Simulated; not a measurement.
# What PBE and CCSDTQ cost for GaHO

GaHO has 3 atoms, and is taken here with a charge of +1 and with spin multiplicity 2. A run at the CCSDTQ/cc-pVDZ level (46 basis functions) needed 1.8 min, on one NVIDIA H100 GPU and 2 threads of an AMD EPYC 7R13 (Zen 3). Every run below took under five minutes.

Neighbour distances: Ga–O 1.84 Å, Ga–H 1.61 Å. Single points, computed with an electronic-structure code. Settings: unrestricted.

| Method | Basis | Energy (hartree) | Correlation energy (hartree) | Wall time | Hardware | Notes |
| --- | --- | --- | --- | --- | --- | --- |
| PBE | cc-pVTZ (87 functions) | −1999.94038 | – | 7.0 s | 1 thread, AMD EPYC 7R13 (Zen 3) |  |
| r²SCAN | cc-pVTZ (87 functions) | −2000.26042 | – | 19 s | 1 thread, AMD EPYC 7R13 (Zen 3) |  |
| HF | cc-pVTZ (87 functions) | −1998.38198 | – | 8.5 s | 1 thread, AMD EPYC 7R13 (Zen 3) |  |
| B3LYP | cc-pVTZ (87 functions) | −2000.35991 | – | 4.8 s | 1 thread, AMD EPYC 7R13 (Zen 3) |  |
| PBE0 | cc-pVTZ (87 functions) | −1999.97422 | – | 5.5 s | 1 thread, AMD EPYC 7R13 (Zen 3) |  |
| ωB97M-V | cc-pVTZ (87 functions) | −2000.18190 | – | 18 s | 1 thread, AMD EPYC 7R13 (Zen 3) |  |
| B2PLYP | cc-pVTZ (87 functions) | −1999.85207 | – | 8.5 s | 1 thread, AMD EPYC 7R13 (Zen 3) | 15 frozen orbitals |
| RPA@PBE | cc-pVTZ (87 functions) | −1998.78381 | −0.45044 | 11 s | 1 thread, AMD EPYC 7R13 (Zen 3) | 15 frozen orbitals |
| CCSD(T) | cc-pVTZ (87 functions) | −1998.65768 | −0.27568 | 49 s | 1 thread, AMD EPYC 7R13 (Zen 3) | 15 frozen orbitals |
| CCSDT(Q) | cc-pVTZ (87 functions) | −1998.65982 | −0.27781 | 54 s | 1 × NVIDIA H100 + 2 threads, AMD EPYC 7R13 (Zen 3) | 15 frozen orbitals |
| CCSDTQ | cc-pVDZ (46 functions) | −1998.50801 | −0.22363 | 1.8 min | 1 × NVIDIA H100 + 2 threads, AMD EPYC 7R13 (Zen 3) | 15 frozen orbitals |

No ratio to PBE/cc-pVTZ is drawn for the higher levels, because of different hardware or settings or searches for a lower state. ⟨S²⟩ of the unrestricted determinant reaches 0.91, against 0.75 for a pure spin state. CCSDT(Q)/cc-pVTZ lies 2.14 millihartree below CCSD(T)/cc-pVTZ. The T1 diagnostic reaches 0.051, so coupled cluster is less dependable here than usual. A busy host probably lengthened the run of CCSDTQ/cc-pVDZ.

The CCSDTQ/cc-pVDZ run was launched with `dft run in.yaml --threads 2 --pin off --events-out ev --progress --plain --max-ram 24576MiB --backend cuda --devices 0, --max-vram 18GiB`.

Each time is the wall time of a single run on a host shared with other jobs, which makes it rough. Other jobs may have used the GPU too. The times of the program are those of a development build of December 2026. Unless noted, its times include a search for a lower state from other starts. Results belong to these settings; their convergence is not shown here.
